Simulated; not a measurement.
# What LDA and r²SCAN cost for Cu36F

The system is a supercell of composition Cu36F. A run at the r²SCAN level (37 atoms, 3×3×2 k mesh) took 16 s, on one NVIDIA H100 GPU and 2 threads of an AMD EPYC 7R13 (Zen 3).

Cell: 37 atoms, edges of 7.701, 7.701 and 10.268 Å, angles of 60°, 11.64 Å³ per atom. Single points with forces, computed with an electronic-structure code. Settings: a 3×3×2 k mesh; no spin polarisation. Each one ran with one NVIDIA H100 GPU and 2 threads of an AMD EPYC 7R13 (Zen 3).
- LDA (plane waves to 420 eV with PAW (an earlier set)): 24 s; no gap, largest force 0.101 eV/Å
- PBEsol (plane waves to 420 eV with PAW (an earlier set)): 22 s; no gap, largest force 0.032 eV/Å
- r²SCAN (plane waves to 500 eV with PAW (an earlier set)): 16 s; no gap, largest force 0.044 eV/Å

No ratio to LDA is drawn for r²SCAN, since the runs differ in settings.

Each time is the wall time of a single run on a host shared with other jobs, which makes it rough. Other jobs may have used the GPU too. The times of the program are those of a development build of December 2026. The results hold for the settings shown, and need not be converged.
